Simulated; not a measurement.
# Timings for C3H9AlO2: LDA, CCSD(T) and more

C3H9AlO2 (SMILES C[CH2][Al]([OH])[O]C) has 15 atoms, and is taken here as neutral and with spin multiplicity 1. A run at the CCSD(T)/def2-TZVPP level (323 basis functions) took 18 s, on one NVIDIA H100 GPU and 2 threads of an AMD EPYC 7R13 (Zen 3). Every run below took under a minute.

Neighbour distances include: Al–O 1.69 to 1.70 Å, Al–C 1.95 Å, C–O 1.39 Å, C–C 1.53 Å. Single points, run with an electronic-structure code. Hardware for each run: one NVIDIA H100 GPU and 2 threads of an AMD EPYC 7R13 (Zen 3).

| Method | Basis | Energy (hartree) | Correlation energy (hartree) | HOMO–LUMO gap (eV) | Dipole (D) | Wall time | Notes |
| --- | --- | --- | --- | --- | --- | --- | --- |
| LDA | def2-TZVPP (323 functions) | −509.57378 | – | 5.30 | – | 3.7 s |  |
| BLYP-D4 | def2-TZVPP (323 functions) | −512.77378 | – | 5.33 | – | 3.5 s |  |
| B97M-V | def2-TZVPP (323 functions) | −512.74055 | – | 5.88 | – | 8.0 s |  |
| r²SCAN-D4 | def2-TZVPP (323 functions) | −512.67034 | – | 6.14 | 1.19 | 7.0 s | also forces |
| HSE06-D4 | def2-TZVPP (323 functions) | −512.40466 | – | 6.83 | – | 4.8 s |  |
| LC-ωPBE | def2-TZVPP (323 functions) | −512.60226 | – | 12.43 | – | 4.5 s |  |
| PBE0-D4 | def2-TZVPP (323 functions) | −512.42570 | – | 7.60 | – | 4.1 s |  |
| B2PLYP | def2-TZVPP (323 functions) | −512.51884 | – | – | – | 6.0 s | 10 frozen orbitals |
| MP2 | def2-QZVPP (625 functions) | −511.90389 | −1.16233 | – | – | 9.0 s | 10 frozen orbitals |
| RPA@PBE | def2-TZVPP (323 functions) | −512.41518 | −1.75920 | – | – | 18 s | 10 frozen orbitals |
| CCSD(T) | def2-TZVPP (323 functions) | −511.89065 | −1.16976 | – | – | 18 s | 10 frozen orbitals |

No ratio to LDA/def2-TZVPP is drawn for the higher levels, because of different settings or a GPU on a shared host.

The CCSD(T)/def2-TZVPP run was launched with `dft run in.yaml --threads 2 --pin off --events-out ev --progress --plain --max-ram 32768MiB --backend cuda --devices 0, --max-vram 18GiB`.

Each time is the wall time of a single run on a shared host, where other jobs can slow it. Other jobs may have used the GPU too. The program was a development build of December 2026, and later builds may differ in speed. Unless noted, its times include a search for a lower state from other starts. Results belong to these settings; their convergence is not shown here.
